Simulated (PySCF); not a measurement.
C3H7ClGe: results and run times by method

C3H7ClGe has 12 atoms, and is taken here as neutral and with spin multiplicity 1. An NMR calculation at the B3LYP/pcSseg-1 level (151 basis functions) finished in 15 s in PySCF, on 1 thread of an Arm Neoverse V1.

Neighbour distances include: Ge–Cl 2.17 Å, Ge–C 1.97 to 2.45 Å, C–C 1.55 Å, Ge–H 1.54 Å. NMR calculations, computed with PySCF 2.14.0 (with in-house routines). Settings: pcSseg-1 (151 functions); density fitting. Each one ran with 1 thread of an Arm Neoverse V1.

Method     Mean C shielding (ppm)  Mean H shielding (ppm)  HOMO–LUMO gap (eV)  Wall time
B97-D      146.7                   28.65                   5.94                21 s
PBE        148.5                   28.44                   5.92                21 s
B3LYP      148.4                   28.74                   7.60                15 s
CAM-B3LYP  154.1                   28.78                   10.48               20 s
PBE0       155.8                   28.65                   8.11                14 s

With matching settings and hardware, PBE0 took about 0.69 times as long as PBE. A ratio under one can come from fewer iterations or a quieter host.

Each time is the wall time of a single run on a host shared with other jobs, which makes it rough. Results belong to these settings; their convergence is not shown here.
